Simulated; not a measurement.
SiNH7: results and run times by method

SiNH7 (SMILES N[SiH3].[H][H]) has 9 atoms, and is taken here as neutral and with spin multiplicity 1. A run at the CCSD(T)/def2-TZVPPD level (204 basis functions) finished in 11 s, on 2 threads of an AMD EPYC 9R45 (Zen 5).

Neighbour distances: Si–N 1.72 Å, Si–H 1.49 Å, N–H 1.01 Å, H–H 0.75 Å. No bond of normal length joins H2 and SiNH5, which come within 2.72 Å. Single points, computed with an electronic-structure code. Each one ran with 2 threads of an AMD EPYC 9R45 (Zen 5).

Method     Basis                        Energy (hartree)  Correlation energy (hartree)  Wall time  Notes
BLYP-D4    def2-TZVPPD (204 functions)  −348.45078        –                             0.85 s
PBE-D4     def2-TZVPPD (204 functions)  −348.24340        –                             0.75 s
B97M-V     def2-TZVPPD (204 functions)  −348.39112        –                             2.7 s
r²SCAN-D4  def2-TZVPPD (204 functions)  −348.41310        –                             1.1 s
HF         STO-3G (21 functions)        −343.36297        –                             0.05 s
B3LYP-D4   def2-TZVPPD (204 functions)  −348.51849        –                             1.1 s
HSE06-D4   def2-TZVPPD (204 functions)  −348.27167        –                             1.1 s
ωB97M-V    def2-TZVPPD (204 functions)  −348.40762        –                             2.6 s
B2PLYP     def2-TZVPPD (204 functions)  −348.30540        –                             1.6 s      6 frozen orbitals
MP2        def2-QZVPPD (370 functions)  −347.90833        −0.41224                      4.7 s      6 frozen orbitals
CCSD(T)    def2-TZVPPD (204 functions)  −347.92197        −0.43829                      11 s       6 frozen orbitals

At the same numerical settings on the same kind of machine, ωB97M-V/def2-TZVPPD took about as long as B97M-V/def2-TZVPPD, B2PLYP/def2-TZVPPD about 0.61 times as long and CCSD(T)/def2-TZVPPD about 4.1 times as long. A ratio under one can come from fewer iterations or a quieter host. No ratio to B97M-V/def2-TZVPPD is drawn for MP2/def2-QZVPPD, since the runs differ in settings.

The CCSD(T)/def2-TZVPPD run was launched with:
    dft run in.yaml --threads 2 --pin off --events-out ev --progress --plain --max-ram 5222MiB

Times are wall-clock times, each measured once on a shared host, where other jobs can slow it. The times of the program are those of a development build of December 2026. Unless noted, its times include a search for a lower state from other starts. The results hold for the settings shown, and need not be converged.
